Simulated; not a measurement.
# C2H4AlO: results and run times by method

C2H4AlO (SMILES C[CH+][O][Al]) has 8 atoms, and is taken here with a charge of +1 and with spin multiplicity 3, which need not be its ground state. A run at the PBE0/def2-TZVPD level (193 basis functions) took 19 s, on 2 threads of an Intel Xeon at 2.5 GHz (Skylake/Cascade Lake).

Neighbour distances: Al–O 1.96 Å, C–O 1.24 Å, C–C 1.47 Å, C–H 1.10 to 1.11 Å. Single point, computed with an electronic-structure code. Settings: def2-TZVPD (193 functions); unrestricted. PBE0 took 19 s on 2 threads of an Intel Xeon at 2.5 GHz (Skylake/Cascade Lake). Result: energy −395.69128 hartree.

Another geometry was used too. Neighbour distances: Al–O 1.72 Å, C–O 1.27 Å, C–C 1.45 Å, C–H 1.09 to 1.10 Å. Single point, run with an electronic-structure code. Settings: def2-SVP (80 functions); unrestricted; no search from other starts. r²SCAN-D4 took 3.6 s on 2 threads of an Intel Xeon at 2.5 GHz (Skylake/Cascade Lake). Result: energy −395.63373 hartree.

The PBE0/def2-TZVPD run was launched with `dft run input.yaml --threads 2 --pin off --max-ram 4350MiB --events-out events.jsonl --progress --plain --runs-dir runs`.

Times are wall-clock times, each measured once on a host shared with other jobs, which makes it rough. The program was a development build of December 2026, and later builds may differ in speed. Unless noted, its times include a search for a lower state from other starts. Results belong to these settings; their convergence is not shown here.
